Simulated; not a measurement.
# What r²SCAN and CCSD(T) cost for C4H2BrN3

C4H2BrN3 (SMILES N#Cc1cc(Br)[nH]n1) has 10 atoms, and is taken here as neutral and with spin multiplicity 1. A run at the CCSD(T)/def2-SVP level (140 basis functions) needed 66 s, on 2 threads of an Arm Neoverse V2. Every run below took under five minutes.

Neighbour distances include: C–Br 1.85 Å, N–N 1.32 Å, C–N 1.16 to 1.36 Å, C–C 1.38 to 1.43 Å. Single points, run with an electronic-structure code. Each one ran with 2 threads of an Arm Neoverse V2.
- MP2 (def2-TZVPP, 293 functions; 16 frozen orbitals): 17 s; energy −2889.94609 hartree, correlation energy −1.47949 hartree
- CCSD(T) (def2-SVP, 140 functions; 16 frozen orbitals): 66 s; energy −2889.07386 hartree, correlation energy −1.28473 hartree

No ratio is drawn from the two times, since the runs differ in settings.

Another geometry was used too. Neighbour distances include: C–Br 1.87 Å, N–N 1.32 Å, C–N 1.14 to 1.35 Å, C–C 1.37 to 1.41 Å. Single point, computed with an electronic-structure code. Settings: def2-SVP (140 functions); no search from other starts. r²SCAN-D4 took 3.9 s on 2 threads of an Arm Neoverse V2. Result: energy −2891.26520 hartree, HOMO–LUMO gap 5.00 eV.

The CCSD(T)/def2-SVP run was launched with `dft run input.yaml --threads 2 --pin off --max-ram 5220MiB --events-out events.jsonl --progress --plain --runs-dir runs`.

Each time is the wall time of a single run on a host shared with other jobs, which makes it rough. The program was a development build of December 2026, and later builds may differ in speed. Unless noted, its times include a search for a lower state from other starts. The results hold for the settings shown, and need not be converged.
